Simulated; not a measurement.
# What PBE and r²SCAN cost for Cs2Sb

The system is a periodic cell of composition Cs2Sb. A relaxation of cell and atoms at the r²SCAN level (24 atoms, 2×6×4 k mesh) needed 16 min, on 4 threads of an Arm Neoverse V1.

Starting cell: 24 atoms, space group Pnma, edges of 16.343, 6.442 and 11.282 Å, angles of 90°, 49.49 Å³ per atom. Relaxations of cell and atoms, run with an electronic-structure code. Settings: no spin polarisation.
- PBE (plane waves to 420 eV with PAW; 4×6×4 mesh; also fields on a grid): 16 min on 4 threads of an Intel Xeon 6975P-C (Granite Rapids); relaxed volume 51.14 Å³/atom, gap 0.18 eV
- r²SCAN (plane waves to 500 eV with PAW; 2×6×4 mesh): 16 min on 4 threads of an Arm Neoverse V1; relaxed volume 49.37 Å³/atom, gap 0.56 eV

No ratio is drawn from the two times, since the runs differ in hardware and settings.

The r²SCAN run was launched with `dft run input.yaml --threads 4 --pin off --max-ram 8192MiB --backend cpu --events-out ev --progress --plain --runs-dir out`.

Each time is the wall time of a single run on a shared host, where other jobs can slow it. The times of the program are those of a development build of December 2026. Gaps are read on the k mesh, which can miss the band edges. The results hold for the settings shown, and need not be converged.
